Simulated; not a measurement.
# CH8Si2 at 11 levels of theory: results, times and hardware

CH8Si2 has 11 atoms, and is taken here with a charge of −1 and with spin multiplicity 2. A run at the CCSD(T)/def2-SVP level (90 basis functions) finished in 13 s, on 1 thread of an AMD EPYC 9R14 (Zen 4). Every run below took under a minute.

Neighbour distances: Si–C 1.86 to 1.96 Å, Si–H 1.50 to 1.64 Å, C–H 1.11 Å. Single points, computed with an electronic-structure code. Settings: def2-SVP (90 functions); unrestricted. Each one ran with 1 thread of an AMD EPYC 9R14 (Zen 4).

| Method | Energy (hartree) | Correlation energy (hartree) | Wall time | Notes |
| --- | --- | --- | --- | --- |
| BLYP | −621.56448 | – | 2.0 s |  |
| PBE | −621.25167 | – | 2.0 s |  |
| r²SCAN | −621.54755 | – | 5.1 s |  |
| HF | −620.09197 | – | 1.2 s |  |
| B3LYP | −621.67332 | – | 3.3 s |  |
| PBE0-D4 | −621.33573 | – | 3.0 s |  |
| ωB97M-V | −621.52653 | – | 12 s |  |
| B2PLYP | −621.29882 | – | 3.3 s | 11 frozen orbitals |
| MP2 | −620.46001 | −0.36804 | 1.2 s | 11 frozen orbitals |
| RPA@PBE | −620.76828 | −0.71245 | 2.8 s | 11 frozen orbitals |
| CCSD(T) | −620.53378 | −0.44181 | 13 s | 11 frozen orbitals |

No ratio to PBE is drawn for the higher levels, because of different settings or searches for a lower state. MP2 gives 83 % of the correlation energy of CCSD(T).

The CCSD(T) run was launched with `dft run job.yaml --threads 1 --pin off --max-ram 3480MiB --events-out events.jsonl --progress --plain --runs-dir runs`.

Times are wall-clock times, each measured once on a shared host, where other jobs can slow it. The times of the program are those of a development build of December 2026. Unless noted, its times include a search for a lower state from other starts. Results belong to these settings; their convergence is not shown here.
